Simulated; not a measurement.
# CPSSi: results and run times by method

CPSSi (SMILES [Si]#CP=S) has 4 atoms, and is taken here as neutral and with spin multiplicity 2. A run at the r²SCAN-D4/def2-SVP level (68 basis functions) needed 3.9 s, on 1 thread of an Arm Neoverse V1. Every run below took under ten seconds.

Neighbour distances: P–S 1.97 Å, C–P 1.67 Å, Si–C 1.77 Å. Single points, run with an electronic-structure code. Settings: unrestricted. Each run used 1 thread of an Arm Neoverse V1.

| Method | Basis | Energy (hartree) | Wall time | Notes |
| --- | --- | --- | --- | --- |
| r²SCAN-D4 | def2-SVP (68 functions) | −1066.58047 | 3.9 s | no search from other starts |
| HF | STO-3G (32 functions) | −1052.94446 | 1.7 s |  |

No ratio is drawn from the two times, since the runs differ in settings. ⟨S²⟩ of the unrestricted determinant reaches 2.07, against 0.75 for a pure spin state.

The r²SCAN-D4/def2-SVP run was launched with `dft run input.yaml --threads 1 --pin off --max-ram 2610MiB --events-out events.jsonl --progress --plain --runs-dir runs`.

Each time is the wall time of a single run on a host shared with other jobs, which makes it rough. The program was a development build of December 2026, and later builds may differ in speed. Unless noted, its times include a search for a lower state from other starts. Results belong to these settings; their convergence is not shown here.
